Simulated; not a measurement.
CH5LiOSi at 6 levels of theory: results, times and hardware

CH5LiOSi has 9 atoms, and is taken here as neutral and with spin multiplicity 1. A run at the CCSD(T)/def2-TZVPP level (193 basis functions) took 57 s, on 2 threads of an Arm Neoverse V2. Every run below took under a minute.

Neighbour distances include: Li–Si 2.38 Å, C–O 1.43 Å, Li–O 2.01 Å, Si–H 1.58 Å. Single points, computed with an electronic-structure code. Settings: def2-TZVPP (193 functions). Each one ran with 2 threads of an Arm Neoverse V2.

Method     Energy (hartree)  Correlation energy (hartree)  HOMO–LUMO gap (eV)  Wall time  Notes
PBE-D4     −413.00800        –                             –                   3.2 s
r²SCAN-D4  −413.21301        –                             –                   4.5 s
B3LYP-D4   −413.35896        –                             –                   2.6 s
PBE0-D4    −413.04308        –                             2.13                3.5 s
ωB97M-V    −413.23276        –                             –                   10 s
CCSD(T)    −412.63293        −0.65077                      –                   57 s       7 frozen orbitals

At the same numerical settings on the same kind of machine, r²SCAN-D4 took about 1.4 times as long as PBE-D4, ωB97M-V about 3.2 times and CCSD(T) about 18 times.

The CCSD(T) run was launched with:
    dft run in.yaml --threads 2 --pin off --events-out ev --progress --plain --max-ram 4352MiB

Times are wall-clock times, each measured once on a shared host, where other jobs can slow it. The times of the program are those of a development build of December 2026. Unless noted, its times include a search for a lower state from other starts. The results hold for the settings shown, and need not be converged.
